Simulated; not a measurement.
# The cost of calculations on CuAl32O48

The system is a supercell of composition CuAl32O48 with a charge of +1 per cell. A run at the HSE06 level (81 atoms, 1×1×1 k mesh) finished in 4.9 s, on one NVIDIA H100 GPU and 5 threads of an AMD EPYC 7R13 (Zen 3). Every run below took under ten seconds.

Cell: 81 atoms, edges of 10.361 Å, angles of 55.3°, 8.65 Å³ per atom. Single points with forces, computed with an electronic-structure code. Settings: no spin polarisation. Each run used one NVIDIA H100 GPU and 5 threads of an AMD EPYC 7R13 (Zen 3).

| Method | Basis | k mesh | Gap (eV) | Largest force (eV/Å) | Wall time |
| --- | --- | --- | --- | --- | --- |
| PBE | PAW (an earlier set), 420 eV | 1×1×1 shifted | 3.13 | 0.024 | 1.6 s |
| r²SCAN | PAW (an earlier set), 500 eV | 1×1×1 | 3.48 | 0.150 | 1.6 s |
| HSE06 | PAW (an earlier set), 420 eV | 1×1×1 | 5.13 | 0.176 | 4.9 s |

No ratio to PBE is drawn for r²SCAN or HSE06, since the runs differ in settings.

Times are wall-clock times, each measured once on a shared host, where other jobs can slow it. Other jobs may have used the GPU too. The program was a development build of December 2026, and later builds may differ in speed. Gaps lie between the cell's highest filled and lowest empty level on the k mesh. The 1×1×1 mesh is coarse, and a denser one would cost more. Results belong to these settings; their convergence is not shown here.
